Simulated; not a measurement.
# CH5CuSi: results and run times by method

CH5CuSi has 8 atoms, and is taken here as neutral and with spin multiplicity 1. A run at the r²SCAN-D4/def2-SVP level (88 basis functions) finished in 2.1 s, on 2 threads of an Arm Neoverse V1.

Neighbour distances include: Cu–C 2.04 Å, Si–C 1.81 Å, Cu–H 1.50 Å, Si–H 1.46 Å. Single points, computed with an electronic-structure code. Each one ran with 2 threads of an Arm Neoverse V1.
- r²SCAN-D4 (def2-SVP, 88 functions; no search from other starts): 2.1 s; energy −1970.62472 hartree
- HF (STO-3G, 37 functions): 0.87 s; energy −1946.08224 hartree

No cost ratio is given, since the runs differ in settings.

The r²SCAN-D4/def2-SVP run was launched with `dft run input.yaml --threads 2 --pin off --max-ram 4350MiB --events-out events.jsonl --progress --plain --runs-dir runs`.

Times are wall-clock times, each measured once on a host shared with other jobs, which makes it rough. The program was a development build of December 2026, and later builds may differ in speed. Unless noted, its times include a search for a lower state from other starts. The results hold for the settings shown, and need not be converged.
